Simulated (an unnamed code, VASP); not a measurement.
# HgTe at 5 levels of theory: results, times and hardware

The system is a crystal of composition HgTe. A run at the HSE06 level (4 atoms, 4×4×4 k mesh) needed 93 s in the unnamed code, on one NVIDIA H100 GPU and 2 threads of an AMD EPYC 7R13 (Zen 3).

Cell: 4 atoms, space group Cmcm, edges of 4.580, 4.580 and 5.798 Å, angles of 90°, 90° and 98.4°, 30.08 Å³ per atom. Single points with forces and stress, run with the unnamed code. Settings: a 4×4×4 k mesh; no spin polarisation.

| Method | Basis | Gap (eV) | Pressure (GPa) | Largest force (eV/Å) | Wall time | Hardware | Notes |
| --- | --- | --- | --- | --- | --- | --- | --- |
| PBE | PAW, 420 eV | none | −0.1 | 0.044 | 1.8 s | 1 thread, AMD EPYC 9R45 (Zen 5) |  |
| r²SCAN | PAW, 500 eV | none | −1.2 | 0.113 | 2.2 s | 2 threads, AMD EPYC 9R45 (Zen 5) |  |
| HSE06 | PAW, 420 eV | none | −1.7 | 0.184 | 93 s | 1 × NVIDIA H100 + 2 threads, AMD EPYC 7R13 (Zen 3) | also bands on a path |
| PBE0 | PAW, 420 eV | none | −1.8 | 0.198 | 21 s | 1 × NVIDIA H100 + 2 threads, AMD EPYC 7R13 (Zen 3) |  |

No ratio to PBE is drawn for r²SCAN, HSE06 or PBE0, since the runs differ in hardware and settings.

The cell is the same as above. Single points with forces and stress, run with VASP 6.6.1. Settings: plane waves to 520 eV with PAW (Hg, Te); no spin polarisation. Hardware for each run: 1 MPI rank on an Intel Xeon Platinum 8259CL (Cascade Lake).

| Method | k mesh | Gap (eV) | Pressure (GPa) | Largest force (eV/Å) |
| --- | --- | --- | --- | --- |
| LDA | 4×4×4 | none | −4.6 | 0.212 |
| r²SCAN | 4×4×4 | none | −1.1 | 0.099 |
| PBE0 | 3×3×3 | none | −2.0 | 0.054 |

The starting cell is the same as above. Relaxations of cell and atoms, run with the unnamed code. Settings: a 10×10×8 k mesh; no spin polarisation.

| Method | Basis | Relaxed volume (Å³/atom) | Gap (eV) | Wall time | Hardware |
| --- | --- | --- | --- | --- | --- |
| PBE | PAW, 420 eV | 30.33 | none | 93 s | 1 thread, AMD EPYC 9R45 (Zen 5) |
| r²SCAN | PAW, 500 eV | 29.33 | none | 80 s | 2 threads, AMD EPYC 9R45 (Zen 5) |

No cost ratio is given, since the runs differ in hardware and settings.

The r²SCAN (unnamed code, relaxation) run was launched with `dft run input.yaml --threads 2 --pin off --max-ram 5120MiB --backend cpu --events-out ev --progress --plain --runs-dir out`.

Times are wall-clock times, each measured once on a host shared with other jobs, which makes it rough. Other jobs may have used the GPU too. The unnamed code was a development build of December 2026, and later builds may differ in speed. The 3×3×3 mesh is coarse, and a denser one would cost more. Results belong to these settings; their convergence is not shown here.
